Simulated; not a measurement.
# How long does CCSD(T) take for C2H9GaO?

C2H9GaO (SMILES [CH3][GaH-]([CH3])[OH2+]) has 13 atoms, and is taken here as neutral and with spin multiplicity 1. A run at the CCSD(T)/def2-TZVPP level (267 basis functions) needed 4.4 min, on 4 threads of an Arm Neoverse V2. Every run below took under five minutes.

Neighbour distances include: Ga–O 2.23 Å, Ga–C 1.98 to 1.99 Å, Ga–H 1.59 Å, O–H 0.96 Å. Single points, computed with an electronic-structure code. Each one ran with 4 threads of an Arm Neoverse V2.

| Method | Basis | Energy (hartree) | Correlation energy (hartree) | HOMO–LUMO gap (eV) | Dipole (D) | Wall time | Notes |
| --- | --- | --- | --- | --- | --- | --- | --- |
| BLYP-D4 | def2-TZVPP (267 functions) | −2081.79522 | – | 4.59 | – | 1.9 s |  |
| revPBE-D4 | def2-TZVPP (267 functions) | −2081.61297 | – | 4.81 | – | 1.9 s |  |
| B97M-V | def2-TZVPP (267 functions) | −2081.39364 | – | 5.33 | – | 10 s |  |
| r²SCAN-D4 | def2-TZVPP (267 functions) | −2081.68495 | – | 5.65 | 3.26 | 5.5 s | also forces |
| CAM-B3LYP-D4 | def2-TZVPP (267 functions) | −2081.83543 | – | 9.01 | – | 3.5 s |  |
| HSE06-D4 | def2-TZVPP (267 functions) | −2081.34099 | – | 6.12 | – | 3.3 s |  |
| PBE0-D4 | def2-TZVPP (267 functions) | −2081.35131 | – | 6.89 | – | 3.5 s |  |
| B2PLYP | def2-TZVPP (267 functions) | −2081.28639 | – | – | – | 5.5 s | 12 frozen orbitals |
| MP2 | def2-QZVPP (530 functions) | −2080.36532 | −1.15907 | – | – | 30 s | 12 frozen orbitals |
| RPA@PBE | def2-TZVPP (267 functions) | −2080.51361 | −1.41345 | – | – | 6.5 s | 12 frozen orbitals |
| CCSD(T) | def2-TZVPP (267 functions) | −2080.09392 | −0.93536 | – | – | 4.4 min | 12 frozen orbitals |

On like hardware and at like settings, B2PLYP/def2-TZVPP took about 2.9 times as long as BLYP-D4/def2-TZVPP, RPA@PBE/def2-TZVPP about 3.4 times and CCSD(T)/def2-TZVPP about 140 times. No ratio to BLYP-D4/def2-TZVPP is drawn for r²SCAN-D4/def2-TZVPP or MP2/def2-QZVPP, since the runs differ in settings.

The CCSD(T)/def2-TZVPP run was launched with `dft run in.yaml --threads 4 --pin off --events-out ev --progress --plain --max-ram 10444MiB`.

Each time is the wall time of a single run on a shared host, where other jobs can slow it. The times of the program are those of a development build of December 2026. Unless noted, its times include a search for a lower state from other starts. The results hold for the settings shown, and need not be converged.
